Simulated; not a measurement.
# Mg2S2 at 9 levels of theory: results, times and hardware

Mg2S2 has 4 atoms, and is taken here with a charge of +1 and with spin multiplicity 4, which need not be its ground state. A run at the CCSD(T)/def2-TZVPP level (148 basis functions) finished in 19 s, on 4 threads of an Arm Neoverse V2, building on an earlier run. Every run below took under a minute.

Neighbour distances: S–S 2.01 Å, Mg–S 2.63 Å. Single points, computed with an electronic-structure code. Settings: unrestricted; no search from other starts; started from an earlier run. Hardware for each run: 4 threads of an Arm Neoverse V2.

| Method | Basis | Energy (hartree) | Correlation energy (hartree) | Wall time | Notes |
| --- | --- | --- | --- | --- | --- |
| PBE-D4 | def2-TZVP (138 functions) | −1195.77085 | – | 1.4 s |  |
| r²SCAN-D4 | def2-TZVP (138 functions) | −1196.24948 | – | 3.6 s |  |
| B3LYP-D4 | def2-TZVP (138 functions) | −1196.42485 | – | 2.1 s |  |
| PBE0-D4 | def2-TZVP (138 functions) | −1195.86735 | – | 1.9 s |  |
| ωB97M-V | def2-TZVP (138 functions) | −1196.27890 | – | 7.0 s |  |
| B2PLYP | def2-TZVP (138 functions) | −1195.96333 | – | 2.7 s | 12 frozen orbitals |
| MP2 | def2-TZVP (138 functions) | −1194.81145 | −0.67350 | 1.2 s | 12 frozen orbitals |
| RPA@PBE | def2-TZVP (138 functions) | −1195.19259 | −1.09698 | 2.3 s | 12 frozen orbitals |
| CCSD(T) | def2-TZVPP (148 functions) | −1194.87869 | −0.74061 | 19 s | 12 frozen orbitals |

No ratio to PBE-D4/def2-TZVP is drawn for the higher levels, because of different settings or a start from an earlier run.

The CCSD(T)/def2-TZVPP run was launched with `dft run in.yaml --threads 4 --pin off --events-out ev --progress --plain --max-ram 3916MiB`.

Times are wall-clock times, each measured once on a host shared with other jobs, which makes it rough. The times of the program are those of a development build of December 2026. Results belong to these settings; their convergence is not shown here.
